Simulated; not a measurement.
# Timings for C4H12ClInN2: BLYP, CCSD(T) and more

C4H12ClInN2 (SMILES C[N](C)[In]([Cl])[N](C)C) has 20 atoms, and is taken here as neutral and with spin multiplicity 1. A run at the CCSD(T)/def2-TZVPP level (446 basis functions) took 36 s, on one NVIDIA H100 GPU and 4 threads of an AMD EPYC 7R13 (Zen 3).

Neighbour distances: In–Cl 2.34 Å, In–N 2.00 Å, C–N 1.44 Å, C–H 1.09 to 1.10 Å. Single points, computed with an electronic-structure code. Settings: core potential. Each run used one NVIDIA H100 GPU and 4 threads of an AMD EPYC 7R13 (Zen 3).

| Method | Basis | Energy (hartree) | Correlation energy (hartree) | HOMO–LUMO gap (eV) | Dipole (D) | Wall time | Notes |
| --- | --- | --- | --- | --- | --- | --- | --- |
| BLYP-D4 | def2-TZVPP (446 functions) | −919.49264 | – | 2.64 | – | 4.5 s |  |
| revPBE-D4 | def2-TZVPP (446 functions) | −919.56551 | – | 2.74 | – | 4.0 s |  |
| B97M-V | def2-TZVPP (446 functions) | −919.50613 | – | 3.07 | – | 6.0 s |  |
| r²SCAN-D4 | def2-TZVPP (446 functions) | −919.52164 | – | 3.08 | 3.04 | 4.2 s | also forces |
| HSE06-D4 | def2-TZVPP (446 functions) | −919.15161 | – | 4.05 | – | 6.5 s |  |
| LC-ωPBE | def2-TZVPP (446 functions) | −919.38110 | – | 9.70 | – | 8.0 s |  |
| PBE0-D4 | def2-TZVPP (446 functions) | −919.17720 | – | 4.82 | – | 4.7 s |  |
| B2PLYP | def2-TZVPP (446 functions) | −919.05506 | – | – | – | 6.5 s | 15 frozen orbitals |
| MP2 | def2-QZVPP (854 functions) | −918.12745 | −1.89015 | – | – | 7.5 s | 15 frozen orbitals |
| RPA@PBE | def2-TZVPP (446 functions) | −918.68125 | −2.57225 | – | – | 5.5 s | 15 frozen orbitals |
| CCSD(T) | def2-TZVPP (446 functions) | −917.94474 | −1.73501 | – | – | 36 s | 15 frozen orbitals |

No ratio to BLYP-D4/def2-TZVPP is drawn for the higher levels, because of different settings or a GPU on a shared host.

The CCSD(T)/def2-TZVPP run was launched with `dft run in.yaml --threads 4 --pin off --events-out ev --progress --plain --max-ram 66560MiB --backend cuda --devices 0, --max-vram 37GiB`.

Each time is the wall time of a single run on a host shared with other jobs, which makes it rough. Other jobs may have used the GPU too. The times of the program are those of a development build of December 2026. Unless noted, its times include a search for a lower state from other starts. The results hold for the settings shown, and need not be converged.
